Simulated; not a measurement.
# BSnNH2Br: results and run times by method

BSnNH2Br (SMILES BrB[NH][Sn]) has 6 atoms, and is taken here as neutral and with spin multiplicity 2. A run at the CCSD(T)/def2-SVP level (96 basis functions) took 20 s, on 2 threads of an Intel Xeon 6975P-C (Granite Rapids). Every run below took under a minute.

Neighbour distances include: Sn–N 2.10 Å, B–Br 1.94 Å, B–N 1.40 Å, N–H 1.02 Å. Single points, run with an electronic-structure code. Settings: unrestricted; core potential. Each one ran with 2 threads of an Intel Xeon 6975P-C (Granite Rapids).

| Method | Basis | Energy (hartree) | Correlation energy (hartree) | Dipole (D) | Wall time | Notes |
| --- | --- | --- | --- | --- | --- | --- |
| PBE0 | def2-TZVPD (205 functions) | −2868.97243 | – | 3.25 | 15 s | also forces |
| MP2 | def2-TZVPP (188 functions) | −2867.05409 | −0.86800 | – | 14 s | 15 frozen orbitals |
| CCSD(T) | def2-SVP (96 functions) | −2866.37024 | −0.59850 | – | 20 s | 15 frozen orbitals |

No ratio to PBE0/def2-TZVPD is drawn for MP2/def2-TZVPP or CCSD(T)/def2-SVP, since the runs differ in settings.

Another geometry was used too. Neighbour distances include: Sn–N 2.11 Å, B–Br 1.89 Å, B–N 1.39 Å, N–H 1.02 Å. Single point, computed with an electronic-structure code. Settings: def2-SVP (96 functions); unrestricted; no search from other starts; core potential. r²SCAN-D4 took 2.1 s on 2 threads of an Intel Xeon 6975P-C (Granite Rapids). Result: energy −2868.97629 hartree.

The CCSD(T)/def2-SVP run was launched with `dft run input.yaml --threads 2 --pin off --max-ram 4350MiB --events-out events.jsonl --progress --plain --runs-dir runs`.

Each time is the wall time of a single run on a host shared with other jobs, which makes it rough. The program was a development build of December 2026, and later builds may differ in speed. Unless noted, its times include a search for a lower state from other starts. Results belong to these settings; their convergence is not shown here.
